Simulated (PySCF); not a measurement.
# C6H10O2 at 2 levels of theory: results, times and hardware

C6H10O2 (SMILES COC1CCC2OC12) has 18 atoms, and is taken here as neutral and with spin multiplicity 1. An NMR calculation at the PBE0/pcSseg-1 level (186 basis functions) needed 52 s in PySCF, on 1 thread of an Arm Neoverse N1. Every run below took under a minute.

Neighbour distances: C–O 1.40 to 1.41 Å, C–C 1.46 to 1.54 Å, C–H 1.08 to 1.11 Å. NMR calculations with field gradients, computed with PySCF 2.14.0 (with in-house routines). Settings: density fitting. Each run used 1 thread of an Arm Neoverse N1.
- KT2 (pcSseg-0, 92 functions; continuum solvent, acetonitrile): 16 s; mean C shielding 140.6 ppm, mean H shielding 30.09 ppm, HOMO–LUMO gap 6.72 eV
- PBE0 (pcSseg-1, 186 functions; also fields on a grid): 52 s; mean C shielding 135.5 ppm, mean H shielding 28.95 ppm, HOMO–LUMO gap 8.58 eV

No ratio is drawn from the two times, since the runs differ in settings.

Times are wall-clock times, each measured once on a shared host, where other jobs can slow it. Results belong to these settings; their convergence is not shown here.
